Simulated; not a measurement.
# The cost of calculations on Ba5Al5Sn

The system is a crystal of composition Ba5Al5Sn. A relaxation of cell and atoms at the r²SCAN level (11 atoms, 6×6×4 k mesh) finished in 8.3 min, on 1 thread of an Arm Neoverse N1. Every run below took under ten minutes.

Starting cell: 11 atoms, space group P-6m2, edges of 6.078, 6.078 and 11.279 Å, angles of 90°, 90° and 120°, 32.80 Å³ per atom. Relaxations of cell and atoms, computed with an electronic-structure code. Settings: no spin polarisation.

| Method | Basis | k mesh | Relaxed volume (Å³/atom) | Gap (eV) | Wall time | Hardware |
| --- | --- | --- | --- | --- | --- | --- |
| PBE | PAW, 420 eV | 9×9×4 | 32.56 | none | 5.7 min | 1 thread, Arm Neoverse V1 |
| r²SCAN | PAW, 500 eV | 6×6×4 | 32.58 | none | 8.3 min | 1 thread, Arm Neoverse N1 |

No cost ratio is given, since the runs differ in hardware and settings.

The r²SCAN run was launched with `dft run input.yaml --threads 1 --pin off --max-ram 2560MiB --backend cpu --events-out ev --progress --plain --runs-dir out`.

Each time is the wall time of a single run on a shared host, where other jobs can slow it. The program was a development build of December 2026, and later builds may differ in speed. The results hold for the settings shown, and need not be converged.
